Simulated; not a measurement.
# Sn3Se3 at 3 levels of theory: results, times and hardware

Sn3Se3 has 6 atoms, and is taken here as neutral and with spin multiplicity 3, which need not be its ground state. A run at the PBE0-D4/def2-SVP level (174 basis functions) needed 37 s, on 4 threads of an Arm Neoverse V1.

Neighbour distances: Sn–Se 2.54 to 2.86 Å. Single points, computed with an electronic-structure code. Settings: def2-SVP (174 functions); unrestricted; no search from other starts; core potential. Each one ran with 4 threads of an Arm Neoverse V1.

| Method | Energy (hartree) | Wall time | Notes |
| --- | --- | --- | --- |
| PBE-D4 | −7845.83150 | 21 s | started from an earlier run |
| r²SCAN-D4 | −7847.11467 | 50 s | started from an earlier run |
| PBE0-D4 | −7846.06150 | 37 s |  |

No ratio to PBE-D4 is drawn for r²SCAN-D4 or PBE0-D4, because of different settings or a start from an earlier run.

The PBE0-D4 run was launched with `dft run in.yaml --threads 4 --pin off --events-out ev --progress --plain --max-ram 4787MiB`.

Each time is the wall time of a single run on a host shared with other jobs, which makes it rough. The program was a development build of December 2026, and later builds may differ in speed. The results hold for the settings shown, and need not be converged.
